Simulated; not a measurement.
CFeO: results and run times by method

CFeO has 3 atoms, and is taken here with a charge of −1 and with spin multiplicity 4, which need not be its ground state. A run at the PBE0-D4/def2-SVPD level (77 basis functions) took 5.5 s, on 4 threads of an Intel Xeon at 2.5 GHz (Skylake/Cascade Lake). Every run below took under a minute.

Neighbour distances: Fe–C 1.78 Å, C–O 1.17 Å. Single points, run with an electronic-structure code. Settings: unrestricted. Each one ran with 4 threads of an Intel Xeon at 2.5 GHz (Skylake/Cascade Lake).

Method     Basis                     Energy (hartree)  Wall time  Notes
LDA        def2-TZVPPD               −1373.77316       21 s
PBE-D4     def2-TZVPPD               −1376.74741       38 s
r²SCAN-D4  def2-TZVPPD               −1377.01141       54 s
B3LYP-D4   def2-TZVPPD               −1377.11785       16 s
PBE0-D4    def2-SVPD (77 functions)  −1376.42282       5.5 s
ωB97M-V    def2-TZVPPD               −1376.96316       42 s
B2PLYP     def2-TZVPPD               −1376.81313       56 s       7 frozen orbitals

No ratio to PBE-D4/def2-TZVPPD is drawn for the higher levels, because of different settings or searches for a lower state. ⟨S²⟩ of the unrestricted determinant reaches 4.55, against 3.75 for a pure spin state.

The PBE0-D4/def2-SVPD run was launched with:
    dft run input.yaml --threads 4 --pin off --max-ram 10240MiB --backend cpu --events-out ev --progress --plain --runs-dir out

Each time is the wall time of a single run on a shared host, where other jobs can slow it. The program was a development build of December 2026, and later builds may differ in speed. Unless noted, its times include a search for a lower state from other starts. Results belong to these settings; their convergence is not shown here.
